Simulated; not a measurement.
# InBHOCl: results and run times by method

InBHOCl has 5 atoms, and is taken here as neutral and with spin multiplicity 1. A run at the CCSD(T)/def2-TZVPP level (168 basis functions) took 55 s, on 2 threads of an Arm Neoverse V1. Every run below took under a minute.

Neighbour distances: In–O 2.15 Å, B–Cl 1.86 Å, B–O 1.30 Å, B–H 1.20 Å. Single points, run with an electronic-structure code. Settings: core potential. Each run used 2 threads of an Arm Neoverse V1.

| Method | Basis | Energy (hartree) | Correlation energy (hartree) | HOMO–LUMO gap (eV) | Dipole (D) | Wall time | Notes |
| --- | --- | --- | --- | --- | --- | --- | --- |
| LDA | def2-TZVPP (168 functions) | −748.59365 | – | 3.61 | – | 1.2 s |  |
| revPBE-D4 | def2-TZVPP (168 functions) | −751.16032 | – | 3.68 | – | 2.1 s |  |
| B97M-V | def2-TZVPP (168 functions) | −751.08243 | – | 3.82 | – | 11 s |  |
| r²SCAN-D4 | def2-TZVPP (168 functions) | −751.19911 | – | 4.12 | 2.89 | 5.5 s | also forces |
| HSE06-D4 | def2-TZVPP (168 functions) | −750.93239 | – | 4.69 | – | 3.2 s |  |
| PBE0-D4 | def2-TZVPP (168 functions) | −750.94639 | – | 5.44 | – | 2.8 s |  |
| r²SCANh-D4 | def2-TZVPP (168 functions) | −751.17761 | – | 4.79 | – | 6.0 s |  |
| B2PLYP | def2-TZVPP (168 functions) | −750.80133 | – | – | – | 5.5 s | 11 frozen orbitals |
| MP2 | def2-QZVPP (296 functions) | −750.08762 | −1.02598 | – | – | 12 s | 11 frozen orbitals |
| RPA@PBE | def2-TZVPP (168 functions) | −750.18752 | −1.19896 | – | – | 5.5 s | 11 frozen orbitals |
| CCSD(T) | def2-TZVPP (168 functions) | −749.87802 | −0.83514 | – | – | 55 s | 11 frozen orbitals |

At the same numerical settings on the same kind of machine, B2PLYP/def2-TZVPP took about 4.4 times as long as LDA/def2-TZVPP, RPA@PBE/def2-TZVPP about 4.4 times and CCSD(T)/def2-TZVPP about 44 times. No ratio to LDA/def2-TZVPP is drawn for r²SCAN-D4/def2-TZVPP or MP2/def2-QZVPP, since the runs differ in settings.

The CCSD(T)/def2-TZVPP run was launched with `dft run in.yaml --threads 2 --pin off --events-out ev --progress --plain --max-ram 4352MiB`.

Times are wall-clock times, each measured once on a shared host, where other jobs can slow it. The times of the program are those of a development build of December 2026. Unless noted, its times include a search for a lower state from other starts. The results hold for the settings shown, and need not be converged.
